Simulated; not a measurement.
CH2Cl2FSi: results and run times by method

CH2Cl2FSi has 7 atoms, and is taken here with a charge of +1 and with spin multiplicity 1. A run at the CCSD(T)/cc-pVDZ level (92 basis functions) took 26 s, on 1 thread of an Arm Neoverse V2.

Neighbour distances: Si–Cl 2.03 Å, Si–F 1.58 Å, Si–C 1.81 Å, C–H 1.08 Å. Single points, computed with an electronic-structure code. Settings: cc-pVDZ (92 functions). Each run used 1 thread of an Arm Neoverse V2.

Method   Energy (hartree)  Correlation energy (hartree)  HOMO–LUMO gap (eV)  Wall time  Notes
PBE      −1348.12311       –                             0.71                9.6 s
SVWN5    −1343.67055       –                             0.67                6.3 s
r²SCAN   −1348.64599       –                             0.99                20 s
HF       −1346.18901       –                             9.43                4.5 s
B3LYP    −1348.83585       –                             2.13                9.6 s
BHLYP    −1348.73509       –                             4.55                12 s
PBE0     −1348.22431       –                             2.50                9.6 s
MP2      −1346.83031       −0.64130                      –                   4.8 s      17 frozen orbitals
CCSD(T)  −1346.89527       −0.70626                      –                   26 s       17 frozen orbitals

At the same numerical settings on the same kind of machine, MP2 took about 1.1 times as long as HF. No ratio to HF is drawn for the other higher levels, because of different settings or possibly different loads on the hosts. MP2 gives 91 % of the correlation energy of CCSD(T).

The CCSD(T) run was launched with:
    dft run in.yaml --threads 1 --pin off --max-ram 2610MiB --events-out events.jsonl --progress --plain --runs-dir runs

Times are wall-clock times, each measured once on a shared host, where other jobs can slow it. The program was a development build of December 2026, and later builds may differ in speed. Unless noted, its times include a search for a lower state from other starts. Results belong to these settings; their convergence is not shown here.
